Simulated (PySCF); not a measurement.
# What TPSSh and CAM-B3LYP cost for C2H6O2Tb

C2H6O2Tb has 11 atoms, and is taken here with a charge of +1 and with spin multiplicity 1. A run at the CAM-B3LYP level (119 basis functions) took 9.1 s in PySCF, on 2 threads of an Arm Neoverse V1, building on an earlier run. Every run below took under a minute.

Neighbour distances: Tb–O 1.97 Å, Tb–C 3.35 Å, C–O 1.40 Å, C–H 1.10 Å. Single points with forces, computed with PySCF 2.14.0. Settings: Tb lcecp-1-SVP with ECP54, O def2-SVP, C def2-SVP, H def2-SVP (119 functions); density fitting; 8 f electrons in the core, outside the multiplicity; started from an earlier run. Each run used 2 threads of an Arm Neoverse V1.

| Method | Energy (hartree) | HOMO–LUMO gap (eV) | Wall time |
| --- | --- | --- | --- |
| CAM-B3LYP | −266.32869 | 7.36 | 9.1 s |
| TPSSh | −266.47507 | 4.34 | 12 s |

No cost ratio is given, because of a start from an earlier run.

The CAM-B3LYP run was launched with `OMP_NUM_THREADS=2 python run.py`.

Times are wall-clock times, each measured once on a host shared with other jobs, which makes it rough. Results belong to these settings; their convergence is not shown here.
